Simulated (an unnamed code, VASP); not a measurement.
# Timings for Mg3B7O13Cl: PBE and r²SCAN

The system is a periodic cell of composition Mg3B7O13Cl. A run at the r²SCAN level (48 atoms, 4×4×4 k mesh) took 2.6 min in the unnamed code, on 1 thread of an Intel Xeon Platinum 8259CL (Cascade Lake).

Cell: 48 atoms, space group F-43c, edges of 8.505 Å, angles of 60°, 9.06 Å³ per atom. Single points with forces, stress, populations and field gradients, run with the unnamed code. Settings: a 4×4×4 k mesh; no spin polarisation. Hardware for each run: 1 thread of an Intel Xeon Platinum 8259CL (Cascade Lake).

| Method | Basis | Gap (eV) | Pressure (GPa) | Largest force (eV/Å) | Wall time |
| --- | --- | --- | --- | --- | --- |
| PBE | PAW, 420 eV | 6.18 | 6.2 | 0.239 | 81 s |
| r²SCAN | PAW, 500 eV | 6.96 | 1.2 | 0.054 | 2.6 min |

No ratio is drawn from the two times, since the runs differ in settings.

The cell is the same as above. Single point with forces, stress and field gradients, run with VASP 6.6.1. Settings: plane waves to 580 eV with PAW (B, Cl, Mg, O); a 4×4×4 k mesh; no spin polarisation. r²SCAN result: gap 6.95 eV, pressure 1.3 GPa, largest force 0.166 eV/Å.

The r²SCAN (unnamed code) run was launched with `dft run input.yaml --threads 1 --pin off --max-ram 2560MiB --backend cpu --events-out ev --progress --plain --runs-dir out`.

Times are wall-clock times, each measured once on a shared host, where other jobs can slow it. The times of the unnamed code are those of a development build of December 2026. Gaps are read on the k mesh, which can miss the band edges. Results belong to these settings; their convergence is not shown here.
